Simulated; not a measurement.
Timings for C2H9AlOS: r²SCAN, CCSD(T) and more

C2H9AlOS (SMILES C[CH2][AlH-]([OH])[SH2+]) has 14 atoms, and is taken here as neutral and with spin multiplicity 1. A run at the CCSD(T)/def2-SVP level (123 basis functions) needed 20 s, on 2 threads of an Arm Neoverse V1.

Neighbour distances include: Al–S 2.63 Å, Al–O 1.74 Å, Al–C 1.96 Å, C–C 1.53 Å. Single points, computed with an electronic-structure code. Hardware for each run: 2 threads of an Arm Neoverse V1.

Method   Basis                       Energy (hartree)  Correlation energy (hartree)  Wall time  Notes
MP2      def2-TZVPP (303 functions)  −796.31489        −0.88278                      11 s       13 frozen orbitals
CCSD(T)  def2-SVP (123 functions)    −795.80775        −0.78200                      20 s       13 frozen orbitals

No cost ratio is given, since the runs differ in settings.

Another geometry was used too. Neighbour distances include: Al–S 2.59 Å, Al–O 1.65 Å, Al–C 2.02 Å, C–C 1.54 Å. Single point, run with an electronic-structure code. Settings: def2-SVP (123 functions); no search from other starts. r²SCAN-D4 took 2.9 s on 2 threads of an Arm Neoverse V1. Result: energy −797.05941 hartree, HOMO–LUMO gap 5.21 eV.

The CCSD(T)/def2-SVP run was launched with:
    dft run input.yaml --threads 2 --pin off --max-ram 5220MiB --events-out events.jsonl --progress --plain --runs-dir runs

Each time is the wall time of a single run on a shared host, where other jobs can slow it. The program was a development build of December 2026, and later builds may differ in speed. Unless noted, its times include a search for a lower state from other starts. Results belong to these settings; their convergence is not shown here.
